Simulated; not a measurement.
# C5H3FO2S: results and run times by method

C5H3FO2S (SMILES O=c1cc(S)occ1F) has 12 atoms, and is taken here as neutral and with spin multiplicity 1. A run at the r²SCAN-D4/def2-SVP level (145 basis functions) needed 2.3 s, on 4 threads of an Arm Neoverse V1. Every run below took under ten seconds.

Neighbour distances include: C–S 1.76 Å, C–F 1.34 Å, C–O 1.21 to 1.34 Å, C–C 1.34 to 1.48 Å. Single points, run with an electronic-structure code. Each run used 4 threads of an Arm Neoverse V1.

| Method | Basis | Energy (hartree) | Wall time | Notes |
| --- | --- | --- | --- | --- |
| r²SCAN-D4 | def2-SVP (145 functions) | −840.07181 | 2.3 s | no search from other starts |
| HF | STO-3G (52 functions) | −827.60085 | 0.26 s |  |

No ratio is drawn from the two times, since the runs differ in settings.

The r²SCAN-D4/def2-SVP run was launched with `dft run input.yaml --threads 4 --pin off --max-ram 7830MiB --events-out events.jsonl --progress --plain --runs-dir runs`.

Each time is the wall time of a single run on a shared host, where other jobs can slow it. The times of the program are those of a development build of December 2026. Unless noted, its times include a search for a lower state from other starts. Results belong to these settings; their convergence is not shown here.
